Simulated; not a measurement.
# What PBEsol and HSE06 cost for CuZn16Si15P32

The system is a supercell of composition CuZn16Si15P32 with a charge of +1 per cell. A run at the HSE06 level (64 atoms, 1×1×1 shifted k mesh) needed 20 s, on one NVIDIA GB200 GPU and 8 threads of an Arm Neoverse V2. Every run below took under a minute.

Cell: 64 atoms, edges of 10.705, 10.705 and 10.445 Å, angles of 90°, 18.70 Å³ per atom. Single point with forces, populations and analysis of states, computed with an electronic-structure code. Settings: plane waves to 420 eV with PAW; a 1×1×1 shifted k mesh; no spin polarisation; symmetry off. HSE06 took 20 s on one NVIDIA GB200 GPU and 8 threads of an Arm Neoverse V2. Result: largest force 0.400 eV/Å.

At one k point in this cell, the results of HSE06 may be off.

Starting cell: 64 atoms, edges of 10.705, 10.705 and 10.445 Å, angles of 90°, 18.70 Å³ per atom. Its atoms' positions may differ from those above. Relaxation of the atoms, computed with an electronic-structure code. Further output: populations. Settings: plane waves to 420 eV with PAW; a 1×1×1 shifted k mesh; no spin polarisation; symmetry off. PBEsol took 4.3 s on one NVIDIA GB200 GPU and 8 threads of an Arm Neoverse V2. Result: gap 0.38 eV.

The HSE06 run was launched with `dft run in.yaml --threads 8 --pin off --max-ram 118750MiB --runs-dir r --events-out ev --progress --plain --backend cuda --devices 0, --max-vram 170GiB`.

Each time is the wall time of a single run on a shared host, where other jobs can slow it. Other jobs may have used the GPU too. The times of the program are those of a development build of December 2026. Gaps lie between the cell's highest filled and lowest empty level on the k mesh. The results hold for the settings shown, and need not be converged.
